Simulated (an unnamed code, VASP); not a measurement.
P at 6 levels of theory: results, times and hardware

The system is a periodic cell of composition P. A run at the HSE06 level (2 atoms, 6×6×3 k mesh) finished in 5.7 min in VASP, with 1 MPI rank on an AMD EPYC 9R45 (Zen 5). Every run below took under ten minutes.

Cell: 2 atoms, edges of 2.425, 2.439 and 4.852 Å, angles of 90°, 90.2° and 90°, 14.35 Å³ per atom. Single points with forces and stress, run with VASP 6.6.1. Settings: a 6×6×3 k mesh; no spin polarisation.

Method   Basis               Gap (eV)  Pressure (GPa)  Largest force (eV/Å)  Wall time  Hardware                                          Notes
LDA      PAW (P), 520 eV     none      −2.9            0.021                 4.2 s      1 MPI rank, AMD EPYC 9R45 (Zen 5)
PBE      PAW (P_GW), 350 eV  none      2.4             0.022                 4.7 s      1 MPI rank, Intel Xeon Platinum 8375C (Ice Lake)  also fields on a grid
r²SCAN   PAW (P), 520 eV     none      0.6             0.020                 22 s       1 MPI rank, AMD EPYC 9R45 (Zen 5)                 also fields on a grid
HSE06    PAW (P), 520 eV     none      −2.7            0.017                 5.7 min    1 MPI rank, AMD EPYC 9R45 (Zen 5)
PBE0     PAW (P), 520 eV     none      −3.2            0.015                 5.4 min    1 MPI rank, AMD EPYC 9R45 (Zen 5)                 also fields on a grid
r²SCAN0  PAW (P), 520 eV     none      −3.4            0.013                 6.6 min    1 MPI rank, AMD EPYC 9R45 (Zen 5)

On like hardware and at like settings, HSE06 took about 81 times as long as LDA. No ratio to LDA is drawn for r²SCAN or PBE0, since the runs differ in settings. The times of r²SCAN, HSE06, PBE0 and r²SCAN0 include a first step with PBE, which took 4.1 s, 4.5 s, 4.9 s and 4.5 s.

The starting cell is the same as above. Relaxations of cell and atoms, computed with the unnamed code. Settings: an 18×18×10 k mesh; no spin polarisation.

Method  Basis        Relaxed volume (Å³/atom)  Gap (eV)  Hardware                                       Notes
PBE     PAW, 420 eV  14.64                     none      1 thread, Intel Xeon 6975P-C (Granite Rapids)
r²SCAN  PAW, 500 eV  14.47                     none      1 thread, Intel Xeon at 2.7 GHz                also fields on a grid

Each step of the HSE06 run was launched with:
    mpirun -np 1 vasp_std > vasp.out

Times are wall-clock times, each measured once on a shared host, where other jobs can slow it. The unnamed code was a development build of December 2026. The results hold for the settings shown, and need not be converged.
